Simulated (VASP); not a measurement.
# Cr: results and run times by method

The system is a crystal of composition Cr. A relaxation of cell and atoms at the r²SCAN level (2 atoms, 8×8×8 k mesh) took 4.3 min in VASP, with 1 MPI rank on an Intel Xeon 6975P-C (Granite Rapids). Every run below took under five minutes.

Starting cell: 2 atoms, space group I4_1/amd, edges of 3.500 Å, angles of 97.4°, 97.4° and 137.8°, 13.43 Å³ per atom. Relaxations of cell and atoms, run with VASP 6.6.1. Settings: plane waves to 600 eV with PAW (Cr_pv); an 8×8×8 k mesh; no spin polarisation.
- PBE: 68 s with 1 MPI rank on an Intel Xeon Platinum 8488C (Sapphire Rapids); relaxed volume 12.33 Å³/atom, no gap
- PBEsol: 53 s with 1 MPI rank on an Intel Xeon 6975P-C (Granite Rapids); relaxed volume 11.86 Å³/atom, no gap
- r²SCAN: 4.3 min with 1 MPI rank on an Intel Xeon 6975P-C (Granite Rapids); relaxed volume 12.11 Å³/atom, no gap

No ratio to PBE is drawn for r²SCAN, since the runs differ in hardware and settings. The cell relaxes to 12.11 Å³ per atom with r²SCAN, against 12.33 with PBE. The time of r²SCAN includes a first step with PBE, which took 11 s. A busy host probably lengthened the runs of PBE and PBEsol.

Each step of the r²SCAN run was launched with `mpirun -np 1 vasp_std > vasp.out`.

Each time is the wall time of a single run on a shared host, where other jobs can slow it. The results hold for the settings shown, and need not be converged.
